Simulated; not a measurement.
# The cost of calculations on LiGeN3H

LiGeN3H (SMILES [LiH-][N]=[Ge]=[N+]=[N-]) has 6 atoms, and is taken here with a charge of −1 and with spin multiplicity 1. A run at the r²SCAN-D4/def2-SVPD level (118 basis functions) needed 2.1 s, on 2 threads of an Arm Neoverse V1. Every run below took under ten seconds.

Neighbour distances: Ge–N 1.64 to 2.28 Å, N–N 1.14 Å, Li–N 1.87 Å, Li–H 1.46 Å. Single points, run with an electronic-structure code. Each run used 2 threads of an Arm Neoverse V1.

| Method | Basis | Energy (hartree) | Wall time | Notes |
| --- | --- | --- | --- | --- |
| r²SCAN-D4 | def2-SVPD (118 functions) | −2248.89383 | 2.1 s | no search from other starts |
| HF | STO-3G (39 functions) | −2220.78098 | 0.18 s |  |

No cost ratio is given, since the runs differ in settings.

The r²SCAN-D4/def2-SVPD run was launched with `dft run input.yaml --threads 2 --pin off --max-ram 4350MiB --events-out events.jsonl --progress --plain --runs-dir runs`.

Each time is the wall time of a single run on a shared host, where other jobs can slow it. The times of the program are those of a development build of December 2026. Unless noted, its times include a search for a lower state from other starts. Results belong to these settings; their convergence is not shown here.
